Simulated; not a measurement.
# The cost of calculations on CdH2O2

CdH2O2 has 5 atoms, and is taken here as neutral and with spin multiplicity 3, which need not be its ground state. A run at the CCSD(T)/def2-TZVP level (114 basis functions) needed 2.2 min, on 2 threads of an Arm Neoverse V1. Every run below took under five minutes.

Neighbour distances: Cd–O 1.96 Å, O–H 0.96 Å. Single points, computed with an electronic-structure code. Settings: def2-TZVP (114 functions); unrestricted; no search from other starts; core potential. Hardware for each run: 4 threads of an Arm Neoverse V1.
- PBE-D4 (started from an earlier run): 1.4 s; energy −319.18547 hartree
- r²SCAN-D4 (started from an earlier run): 3.5 s; energy −319.31335 hartree
- PBE0-D4: 3.4 s; energy −319.14721 hartree

No ratio to PBE-D4 is drawn for r²SCAN-D4 or PBE0-D4, because of different settings or a start from an earlier run.

Another geometry was used too. Neighbour distances: Cd–O 2.20 Å, O–H 0.97 Å. Single point, run with an electronic-structure code. Settings: def2-TZVP (114 functions); unrestricted; core potential. CCSD(T) (2 frozen orbitals) took 2.2 min on 2 threads of an Arm Neoverse V1. Result: energy −318.71063 hartree, correlation energy −0.97598 hartree.

The CCSD(T) run was launched with `dft run input.yaml --threads 2 --pin off --max-ram 5220MiB --events-out events.jsonl --progress --plain --runs-dir runs`.

Each time is the wall time of a single run on a host shared with other jobs, which makes it rough. The times of the program are those of a development build of December 2026. Unless noted, its times include a search for a lower state from other starts. The results hold for the settings shown, and need not be converged.
